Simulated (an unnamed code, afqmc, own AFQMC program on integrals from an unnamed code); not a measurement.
# How long does CCSD(T) take for HfN?

HfN has 2 atoms, and is taken here as neutral and with spin multiplicity 2. A run at the CCSD(T)/def2-QZVPP level (138 basis functions) took 21 s in the unnamed code, on one NVIDIA H100 GPU and 2 threads of an AMD EPYC 7R13 (Zen 3).

Neighbour distances: Hf–N 1.72 Å. Single points, run with the unnamed code. Settings: unrestricted; core potential.

| Method | Basis | Energy (hartree) | Correlation energy (hartree) | Wall time | Hardware | Notes |
| --- | --- | --- | --- | --- | --- | --- |
| PBE | def2-SVP (46 functions) | −102.56016 | – | 3.9 s | 1 thread, Intel Xeon 6975P-C (Granite Rapids) |  |
| r²SCAN | def2-SVP (46 functions) | −102.57705 | – | 2.8 s | 1 thread, Intel Xeon 6975P-C (Granite Rapids) |  |
| HF | def2-SVP (46 functions) | −101.72865 | – | 1.3 s | 1 thread, Intel Xeon 6975P-C (Granite Rapids) |  |
| B3LYP | def2-SVP (46 functions) | −102.60692 | – | 1.4 s | 1 thread, Intel Xeon 6975P-C (Granite Rapids) |  |
| PBE0 | def2-SVP (46 functions) | −102.51001 | – | 1.3 s | 1 thread, Intel Xeon 6975P-C (Granite Rapids) |  |
| ωB97M-V | def2-SVP (46 functions) | −102.48103 | – | 6.5 s | 1 thread, Intel Xeon 6975P-C (Granite Rapids) |  |
| B2PLYP | def2-SVP (46 functions) | −102.37843 | – | 1.5 s | 1 thread, Intel Xeon 6975P-C (Granite Rapids) | 5 frozen orbitals |
| RPA@PBE | def2-SVP (46 functions) | −102.10369 | −0.40147 | 6.0 s | 1 thread, Intel Xeon 6975P-C (Granite Rapids) | 5 frozen orbitals |
| CCSD(T) | def2-SVP (46 functions) | −102.00495 | −0.27630 | 8.5 s | 1 thread, Intel Xeon 6975P-C (Granite Rapids) | 5 frozen orbitals |
| CCSD(T) | def2-QZVPP (138 functions) | −102.15345 | −0.33773 | 21 s | 1 × NVIDIA H100 + 2 threads, AMD EPYC 7R13 (Zen 3) | 5 frozen orbitals |
| CCSDT(Q) | def2-SVP (46 functions) | −102.00794 | −0.27929 | 33 s | 1 thread, Intel Xeon 6975P-C (Granite Rapids) | 5 frozen orbitals |

No ratio to PBE/def2-SVP is drawn for the higher levels, because of different hardware or settings or searches for a lower state. Some correlated runs don't start from the lowest Hartree–Fock determinant. ⟨S²⟩ of the unrestricted determinant reaches 1.03, against 0.75 for a pure spin state. CCSDT(Q)/def2-SVP lies 2.99 millihartree below CCSD(T)/def2-SVP. The T1 diagnostic reaches 0.068, so coupled cluster is less dependable here than usual.

Another geometry was used too. Neighbour distances: Hf–N 1.79 Å. Single point, run with afqmc (an in-house AFQMC program). Settings: def2-SVP (46 functions); restricted open-shell; 9 correlated electrons; integrals made beforehand. AFQMC/HF (phaseless, with the HF trial state; statistical error 0.95 millihartree) result: energy −102.00063 hartree.

The CCSD(T)/def2-QZVPP run was launched with `dft run in.yaml --threads 2 --pin off --events-out ev --progress --plain --max-ram 24576MiB --backend cuda --devices 0, --max-vram 18GiB`.

Each time is the wall time of a single run on a host shared with other jobs, which makes it rough. Other jobs may have used the GPU too. The unnamed code was a development build of December 2026, and later builds may differ in speed. Unless noted, its times include a search for a lower state from other starts. The results hold for the settings shown, and need not be converged.
